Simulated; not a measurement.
C3H9F3GaN at 3 levels of theory: results, times and hardware

C3H9F3GaN has 17 atoms, and is taken here with a charge of +1 and with spin multiplicity 2. A run at the B2PLYP/def2-TZVP level (319 basis functions) took 63 s, on 4 threads of an AMD EPYC, building on an earlier run. Every run below took under five minutes.

Neighbour distances: Ga–F 1.78 Å, Ga–N 2.07 Å, C–N 1.48 Å, C–H 1.11 Å. Single points, computed with an electronic-structure code. Settings: def2-TZVP (319 functions); unrestricted; no search from other starts. Each run used 4 threads of an AMD EPYC.

Method   Energy (hartree)  Wall time  Notes
PBE-D4   −2398.05005       30 s       started from an earlier run
PBE0-D4  −2398.09037       70 s
B2PLYP   −2398.14440       63 s       16 frozen orbitals; started from an earlier run

No ratio to PBE-D4 is drawn for PBE0-D4 or B2PLYP, because of different settings or a start from an earlier run.

The B2PLYP run was launched with:
    dft run in.yaml --threads 4 --pin off --events-out ev --progress --plain --max-ram 4787MiB

Each time is the wall time of a single run on a host shared with other jobs, which makes it rough. The program was a development build of December 2026, and later builds may differ in speed. The results hold for the settings shown, and need not be converged.
